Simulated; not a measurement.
# Timings for CH3Cl2F2NW: LDA, CCSD(T) and more

CH3Cl2F2NW (SMILES C[N]=[W]([F])([F])([Cl])[Cl]) has 10 atoms, and is taken here as neutral and with spin multiplicity 1. A run at the CCSD(T)/def2-SVP level (139 basis functions) finished in 44 s, on 4 threads of an Arm Neoverse V2. Every run below took under a minute.

Neighbour distances include: W–Cl 2.30 Å, W–F 1.87 Å, W–N 1.70 Å, C–N 1.41 Å. Single points, computed with an electronic-structure code. Settings: core potential. Each one ran with 4 threads of an Arm Neoverse V2.

| Method | Basis | Energy (hartree) | Correlation energy (hartree) | HOMO–LUMO gap (eV) | Dipole (D) | Wall time | Notes |
| --- | --- | --- | --- | --- | --- | --- | --- |
| LDA | def2-TZVPP (306 functions) | −1277.12374 | – | 3.01 | – | 2.5 s |  |
| revPBE-D4 | def2-TZVPP (306 functions) | −1282.09779 | – | 3.11 | – | 4.2 s |  |
| B97M-V | def2-TZVPP (306 functions) | −1281.94141 | – | 3.54 | – | 21 s |  |
| r²SCAN-D4 | def2-TZVPP (306 functions) | −1282.11285 | – | 3.43 | 3.77 | 11 s | also forces |
| HSE06-D4 | def2-TZVPP (306 functions) | −1281.61445 | – | 4.37 | – | 8.0 s |  |
| PBE0-D4 | def2-TZVPP (306 functions) | −1281.64356 | – | 5.15 | – | 7.5 s |  |
| r²SCAN0-D4 | def2-TZVPP (306 functions) | −1281.98492 | – | 5.40 | – | 13 s |  |
| PBE-QIDH | def2-TZVPP (306 functions) | −1281.33379 | – | – | – | 15 s | 14 frozen orbitals |
| MP2 | def2-TZVPP (306 functions) | −1280.46296 | −1.78032 | – | – | 11 s | 14 frozen orbitals |
| RPA@PBE | def2-TZVPP (306 functions) | −1281.20794 | −2.64618 | – | – | 14 s | 14 frozen orbitals |
| CCSD(T) | def2-SVP (139 functions) | −1279.34183 | −1.37330 | – | – | 44 s | 14 frozen orbitals |

With matching settings and hardware, PBE-QIDH/def2-TZVPP took about 5.8 times as long as LDA/def2-TZVPP, MP2/def2-TZVPP about 4.4 times and RPA@PBE/def2-TZVPP about 5.6 times. No ratio to LDA/def2-TZVPP is drawn for r²SCAN-D4/def2-TZVPP or CCSD(T)/def2-SVP, since the runs differ in settings.

The CCSD(T)/def2-SVP run was launched with `dft run in.yaml --threads 4 --pin off --events-out ev --progress --plain --max-ram 11315MiB`.

Times are wall-clock times, each measured once on a shared host, where other jobs can slow it. The program was a development build of December 2026, and later builds may differ in speed. Unless noted, its times include a search for a lower state from other starts. Results belong to these settings; their convergence is not shown here.
